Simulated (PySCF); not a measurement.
# C4H12Al at 3 levels of theory: results, times and hardware

C4H12Al (SMILES [CH3][Al-]([CH3])([CH3])[CH3]) has 17 atoms, and is taken here with a charge of −1 and with spin multiplicity 1. An NMR calculation at the BHandHLYP/pcSseg-1 level (152 basis functions) finished in 19 s in PySCF, on 1 thread of an Intel Xeon Platinum 8259CL (Cascade Lake). Every run below took under a minute.

Neighbour distances: Al–C 2.03 Å, C–H 1.11 Å. NMR calculations, run with PySCF 2.14.0 (with in-house routines). Settings: pcSseg-1 (152 functions); density fitting. Each run used 1 thread of an Intel Xeon Platinum 8259CL (Cascade Lake).

| Method | Mean C shielding (ppm) | Mean H shielding (ppm) | HOMO–LUMO gap (eV) | Wall time |
| --- | --- | --- | --- | --- |
| BHandHLYP | 192.4 | 32.86 | 9.28 | 19 s |
| LC-ωPBE | 197.0 | 32.75 | 12.35 | 40 s |
| WP04 | 180.5 | 33.03 | 7.06 | 20 s |

Each time is the wall time of a single run on a shared host, where other jobs can slow it. The results hold for the settings shown, and need not be converged.
